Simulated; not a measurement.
# Timings for SiH3SO: PBE, CCSD(T) and more

SiH3SO (SMILES [O][SiH2]S) has 6 atoms, and is taken here as neutral and with spin multiplicity 2. A run at the CCSD(T)/def2-TZVPP level (157 basis functions) needed 98 s, on 2 threads of an Arm Neoverse V1. Every run below took under five minutes.

Neighbour distances: Si–S 2.12 Å, Si–O 1.65 Å, S–H 1.34 Å, Si–H 1.48 to 1.49 Å. Single points, computed with an electronic-structure code. Settings: def2-TZVPP (157 functions); unrestricted. Hardware for each run: 2 threads of an Arm Neoverse V1.
- PBE-D4: 8.0 s; energy −764.35165 hartree
- r²SCAN-D4: 19 s; energy −764.66484 hartree
- B3LYP-D4: 11 s; energy −764.80027 hartree
- PBE0-D4: 9.5 s; energy −764.41203 hartree
- ωB97M-V: 32 s; energy −764.68107 hartree
- CCSD(T) (11 frozen orbitals): 98 s; energy −763.70078 hartree, correlation energy −0.55096 hartree

No ratio to PBE-D4 is drawn for the higher levels, because of different settings or searches for a lower state.

The CCSD(T) run was launched with `dft run in.yaml --threads 2 --pin off --events-out ev --progress --plain --max-ram 4352MiB`.

Times are wall-clock times, each measured once on a host shared with other jobs, which makes it rough. The times of the program are those of a development build of December 2026. Unless noted, its times include a search for a lower state from other starts. The results hold for the settings shown, and need not be converged.
